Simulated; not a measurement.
# How long does B2PLYP take for C6H6N?

C6H6N has 13 atoms, and is taken here with a charge of +1 and with spin multiplicity 1. A run at the B2PLYP/def2-TZVPP level finished in 18 s, on 4 threads of an Intel Xeon at 2.5 GHz (Skylake/Cascade Lake). Every run below took under a minute.

Neighbour distances: C–N 1.30 to 1.34 Å, C–C 1.36 to 1.44 Å, C–H 1.08 to 1.09 Å. Single points, run with an electronic-structure code. Settings: def2-TZVPP. Each run used 4 threads of an Intel Xeon at 2.5 GHz (Skylake/Cascade Lake).

| Method | Energy (hartree) | Wall time | Notes |
| --- | --- | --- | --- |
| LDA | −284.18421 | 4.7 s |  |
| PBE-D4 | −286.42301 | 8.4 s |  |
| r²SCAN-D4 | −286.61309 | 10 s |  |
| B3LYP-D4 | −286.80403 | 8.9 s |  |
| PBE0-D4 | −286.44212 | 7.1 s |  |
| ωB97M-V | −286.66355 | 17 s |  |
| B2PLYP | −286.53218 | 18 s | 7 frozen orbitals |

On like hardware and at like settings, r²SCAN-D4 took about 1.2 times as long as PBE-D4, ωB97M-V about 2.1 times and B2PLYP about 2.1 times.

The B2PLYP run was launched with `dft run input.yaml --threads 4 --pin off --max-ram 10240MiB --backend cpu --events-out ev --progress --plain --runs-dir out`.

Each time is the wall time of a single run on a host shared with other jobs, which makes it rough. The program was a development build of December 2026, and later builds may differ in speed. Unless noted, its times include a search for a lower state from other starts. The results hold for the settings shown, and need not be converged.
